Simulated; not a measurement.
CH3AlBrFSi: results and run times by method

CH3AlBrFSi has 8 atoms, and is taken here as neutral and with spin multiplicity 1. A run at the r²SCAN-D4/def2-SVP level (111 basis functions) took 1.2 s, on 2 threads of an Intel Xeon 6975P-C (Granite Rapids). Every run below took under ten seconds.

Neighbour distances include: Si–Br 2.44 Å, Al–Br 2.50 Å, Al–F 1.66 Å, Si–C 1.76 Å. Single points, computed with an electronic-structure code. Hardware for each run: 2 threads of an Intel Xeon 6975P-C (Granite Rapids).

Method     Basis                     Energy (hartree)  HOMO–LUMO gap (eV)  Wall time  Notes
r²SCAN-D4  def2-SVP (111 functions)  −3245.17636       3.64                1.2 s      no search from other starts
HF         STO-3G (49 functions)     −3206.45514       –                   0.22 s

No cost ratio is given, since the runs differ in settings.

The r²SCAN-D4/def2-SVP run was launched with:
    dft run input.yaml --threads 2 --pin off --max-ram 4350MiB --events-out events.jsonl --progress --plain --runs-dir runs

Times are wall-clock times, each measured once on a shared host, where other jobs can slow it. The program was a development build of December 2026, and later builds may differ in speed. Unless noted, its times include a search for a lower state from other starts. The results hold for the settings shown, and need not be converged.
